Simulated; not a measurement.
# Timings for C2H4FNSi: BLYP, CCSD(T) and more

C2H4FNSi (SMILES N=C=C(F)[SiH3]) has 9 atoms, and is taken here as neutral and with spin multiplicity 1. A run at the CCSD(T)/def2-TZVPP level (222 basis functions) finished in 2.5 min, on 2 threads of an Arm Neoverse V1.

Neighbour distances include: Si–C 1.86 Å, C–F 1.36 Å, C–N 1.22 Å, C–C 1.32 Å. Single points, run with an electronic-structure code. Each run used 2 threads of an Arm Neoverse V1.

| Method | Basis | Energy (hartree) | Correlation energy (hartree) | HOMO–LUMO gap (eV) | Dipole (D) | Wall time | Notes |
| --- | --- | --- | --- | --- | --- | --- | --- |
| BLYP-D4 | def2-TZVPP (222 functions) | −522.70396 | – | 3.29 | – | 2.9 s |  |
| revPBE-D4 | def2-TZVPP (222 functions) | −522.63002 | – | 3.29 | – | 2.6 s |  |
| B97M-V | def2-TZVPP (222 functions) | −522.62016 | – | 3.91 | – | 11 s |  |
| r²SCAN-D4 | def2-TZVPP (222 functions) | −522.59438 | – | 3.67 | 1.84 | 6.5 s | also forces |
| HSE06-D4 | def2-TZVPP (222 functions) | −522.34656 | – | 4.78 | – | 3.9 s |  |
| LC-ωPBE | def2-TZVPP (222 functions) | −522.49092 | – | 10.56 | – | 3.4 s |  |
| PBE0-D4 | def2-TZVPP (222 functions) | −522.36442 | – | 5.56 | – | 3.5 s |  |
| B2PLYP | def2-TZVPP (222 functions) | −522.45261 | – | – | – | 7.5 s | 9 frozen orbitals |
| MP2 | def2-QZVPP (418 functions) | −521.87505 | −0.93982 | – | – | 26 s | 9 frozen orbitals |
| RPA@PBE | def2-TZVPP (222 functions) | −522.26310 | −1.41206 | – | – | 6.5 s | 9 frozen orbitals |
| CCSD(T) | def2-TZVPP (222 functions) | −521.85943 | −0.94330 | – | – | 2.5 min | 9 frozen orbitals |

At the same numerical settings on the same kind of machine, B2PLYP/def2-TZVPP took about 2.6 times as long as BLYP-D4/def2-TZVPP, RPA@PBE/def2-TZVPP about 2.2 times and CCSD(T)/def2-TZVPP about 51 times. No ratio to BLYP-D4/def2-TZVPP is drawn for r²SCAN-D4/def2-TZVPP or MP2/def2-QZVPP, since the runs differ in settings.

The CCSD(T)/def2-TZVPP run was launched with `dft run in.yaml --threads 2 --pin off --events-out ev --progress --plain --max-ram 4352MiB`.

Each time is the wall time of a single run on a shared host, where other jobs can slow it. The program was a development build of December 2026, and later builds may differ in speed. Unless noted, its times include a search for a lower state from other starts. The results hold for the settings shown, and need not be converged.
